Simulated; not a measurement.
# BSiNH8O: results and run times by method

BSiNH8O has 12 atoms, and is taken here as neutral and with spin multiplicity 1. A geometry optimisation at the BHLYP-D4/6-31G* level (80 basis functions) took 2.6 min, on 1 thread of an Arm Neoverse V1. Every run below took under five minutes.

Neighbour distances at the start include: Si–O 1.63 Å, B–O 1.39 Å, B–N 1.40 Å, Si–H 1.47 to 1.48 Å. No bond of normal length joins BSiNH6O and H2, which come within 2.22 Å. Geometry optimisation, run with an electronic-structure code. Settings: 6-31G* (80 functions). BHLYP-D4 took 2.6 min on 1 thread of an Arm Neoverse V1. Result: energy −449.11619 hartree, dipole 2.27 D.

Neighbour distances at the start include: Si–O 1.65 Å, B–O 1.39 Å, B–N 1.40 Å, Si–H 1.48 to 1.49 Å. No bond of normal length joins BSiNH6O and H2, which come within 2.22 Å. Geometry optimisation, run with an electronic-structure code. Settings: def2-mTZVP (108 functions). r²SCAN-D4 took 58 s on 4 threads of an Arm Neoverse V2. Result: energy −449.15605 hartree, dipole 2.13 D.

The BHLYP-D4/6-31G* run was launched with `dft run input.yaml --threads 1 --pin off --max-ram 2048MiB --backend cpu --events-out ev --progress --plain --runs-dir out`.

Times are wall-clock times, each measured once on a shared host, where other jobs can slow it. The times of the program are those of a development build of December 2026. Unless noted, its times include a search for a lower state from other starts. Results belong to these settings; their convergence is not shown here.
